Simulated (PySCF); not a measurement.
# C2N2PbS2: results and run times by method

C2N2PbS2 has 7 atoms, and is taken here as neutral and with spin multiplicity 1. A run at the CAM-B3LYP level (118 basis functions) needed 9.3 s in PySCF, on 2 threads of an Arm Neoverse V1, building on an earlier run.

Neighbour distances: Pb–N 2.19 Å, C–S 1.58 Å, C–N 1.20 Å. Single points with forces, computed with PySCF 2.14.0. Settings: Pb def2-SVP with ECP60, N def2-SVP, C def2-SVP, S def2-SVP (118 functions); density fitting; started from an earlier run. Hardware for each run: 2 threads of an Arm Neoverse V1.

| Method | Energy (hartree) | HOMO–LUMO gap (eV) | Dipole (D) | Wall time |
| --- | --- | --- | --- | --- |
| BLYP | −1174.57317 | 1.73 | 4.82 | 6.7 s |
| revPBE | −1174.52612 | 1.85 | 5.15 | 6.8 s |
| CAM-B3LYP | −1174.50845 | 5.23 | 5.90 | 9.3 s |
| ωB97X | −1174.58410 | 7.07 | 6.31 | 9.5 s |

No ratio to BLYP is drawn for CAM-B3LYP or ωB97X, because of a start from an earlier run.

The CAM-B3LYP run was launched with `OMP_NUM_THREADS=2 python run.py`.

Each time is the wall time of a single run on a host shared with other jobs, which makes it rough. Results belong to these settings; their convergence is not shown here.
